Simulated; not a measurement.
# What LDA and CCSD(T) cost for CH6BClSn

CH6BClSn (SMILES C[BH][SnH2][Cl]) has 10 atoms, and is taken here as neutral and with spin multiplicity 1. A run at the CCSD(T)/def2-TZVPP level (238 basis functions) finished in 38 s, on 4 threads of an Intel Xeon 6975P-C (Granite Rapids). Every run below took under a minute.

Neighbour distances include: Sn–Cl 2.35 Å, B–Sn 2.25 Å, B–C 1.55 Å, Sn–H 1.71 Å. Single points, run with an electronic-structure code. Settings: core potential. Each one ran with 4 threads of an Intel Xeon 6975P-C (Granite Rapids).

| Method | Basis | Energy (hartree) | Correlation energy (hartree) | HOMO–LUMO gap (eV) | Dipole (D) | Wall time | Notes |
| --- | --- | --- | --- | --- | --- | --- | --- |
| LDA | def2-TZVPP (238 functions) | −738.58467 | – | 3.10 | – | 0.70 s |  |
| BLYP-D4 | def2-TZVPP (238 functions) | −741.02394 | – | 3.27 | – | 1.2 s |  |
| B97M-V | def2-TZVPP (238 functions) | −741.01393 | – | 3.86 | – | 3.8 s |  |
| r²SCAN-D4 | def2-TZVPP (238 functions) | −741.12062 | – | 3.82 | 4.20 | 2.3 s | also forces |
| CAM-B3LYP-D4 | def2-TZVPP (238 functions) | −741.07408 | – | 7.80 | – | 1.9 s |  |
| HSE06-D4 | def2-TZVPP (238 functions) | −740.87003 | – | 4.60 | – | 1.8 s |  |
| PBE0-D4 | def2-TZVPP (238 functions) | −740.88483 | – | 5.38 | – | 1.6 s |  |
| PBE-QIDH | def2-TZVPP (238 functions) | −740.59000 | – | – | – | 3.1 s | 11 frozen orbitals |
| MP2 | def2-QZVPP (446 functions) | −740.01395 | −1.04406 | – | – | 11 s | 11 frozen orbitals |
| RPA@PBE | def2-TZVPP (238 functions) | −740.19405 | −1.29464 | – | – | 3.0 s | 11 frozen orbitals |
| CCSD(T) | def2-TZVPP (238 functions) | −739.82134 | −0.86943 | – | – | 38 s | 11 frozen orbitals |

On like hardware and at like settings, PBE-QIDH/def2-TZVPP took about 2.4 times as long as BLYP-D4/def2-TZVPP, RPA@PBE/def2-TZVPP about 2.4 times and CCSD(T)/def2-TZVPP about 30 times. No ratio to BLYP-D4/def2-TZVPP is drawn for r²SCAN-D4/def2-TZVPP or MP2/def2-QZVPP, since the runs differ in settings.

The CCSD(T)/def2-TZVPP run was launched with `dft run in.yaml --threads 4 --pin off --events-out ev --progress --plain --max-ram 10444MiB`.

Times are wall-clock times, each measured once on a shared host, where other jobs can slow it. The times of the program are those of a development build of December 2026. Unless noted, its times include a search for a lower state from other starts. Results belong to these settings; their convergence is not shown here.
